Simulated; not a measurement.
# The cost of calculations on CuTlS2

The system is a crystal of composition CuTlS2. A run at the HSE06 level (4 atoms, 4×4×4 k mesh) needed 39 s, on 4 threads of an Arm Neoverse V1. Every run below took under five minutes.

Cell: 4 atoms, space group R3m, edges of 6.998 Å, angles of 32.7°, 22.25 Å³ per atom. Single points with forces and stress, run with an electronic-structure code. Settings: no spin polarisation.

| Method | Basis | k mesh | Gap (eV) | Pressure (GPa) | Largest force (eV/Å) | Wall time | Hardware |
| --- | --- | --- | --- | --- | --- | --- | --- |
| PBE | PAW, 420 eV | 6×6×6 | none | 2.1 | 0.214 | 2.5 s | 4 threads, Arm Neoverse V1 |
| r²SCAN | PAW, 500 eV | 6×6×6 | none | 0.1 | 0.046 | 20 s | 2 threads, Arm Neoverse N1 |
| HSE06 | PAW, 420 eV | 4×4×4 | none | 0.0 | 0.613 | 39 s | 4 threads, Arm Neoverse V1 |

No ratio to PBE is drawn for r²SCAN or HSE06, since the runs differ in hardware or settings.

Starting cell: 4 atoms, space group R3m, edges of 7.067 Å, angles of 32.8°, 22.99 Å³ per atom. Relaxations of cell and atoms, run with an electronic-structure code. Settings: an 8×8×8 k mesh; no spin polarisation. Each one ran with 2 threads of an Arm Neoverse N1.

| Method | Basis | Relaxed volume (Å³/atom) | Gap (eV) | Wall time | Notes |
| --- | --- | --- | --- | --- | --- |
| PBEsol | PAW, 420 eV | 21.65 | none | 77 s |  |
| r²SCAN | PAW, 500 eV | 22.25 | none | 3.8 min | also fields on a grid |

No cost ratio is given, since the runs differ in settings.

The HSE06 run was launched with `dft run input.yaml --threads 4 --pin off --max-ram 3686MiB --backend cpu --events-out ev --progress --plain --runs-dir out`.

Each time is the wall time of a single run on a shared host, where other jobs can slow it. The times of the program are those of a development build of December 2026. The 4×4×4 mesh is coarse, and a denser one would cost more. The results hold for the settings shown, and need not be converged.
